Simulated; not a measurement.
Timings for Ti2ReIr: PBE and r²SCAN

The system is a crystal of composition Ti2ReIr. A relaxation of cell and atoms at the r²SCAN level (4 atoms, 14×14×14 k mesh) needed 1.9 min, on 1 thread of an Arm Neoverse V1.

Starting cell: 4 atoms, space group Fm-3m, edges of 4.381 Å, angles of 60°, 14.86 Å³ per atom. Relaxations of cell and atoms, run with an electronic-structure code. Settings: a 14×14×14 k mesh; no spin polarisation.

Method  Basis        Relaxed volume (Å³/atom)  Gap (eV)  Wall time  Hardware
PBE     PAW, 420 eV  15.01                     none      35 s       1 thread, Arm Neoverse V2
r²SCAN  PAW, 500 eV  14.81                     none      1.9 min    1 thread, Arm Neoverse V1

No cost ratio is given, since the runs differ in hardware and settings.

The r²SCAN run was launched with:
    dft run input.yaml --threads 1 --pin off --max-ram 2560MiB --backend cpu --events-out ev --progress --plain --runs-dir out

Times are wall-clock times, each measured once on a shared host, where other jobs can slow it. The times of the program are those of a development build of December 2026. Results belong to these settings; their convergence is not shown here.
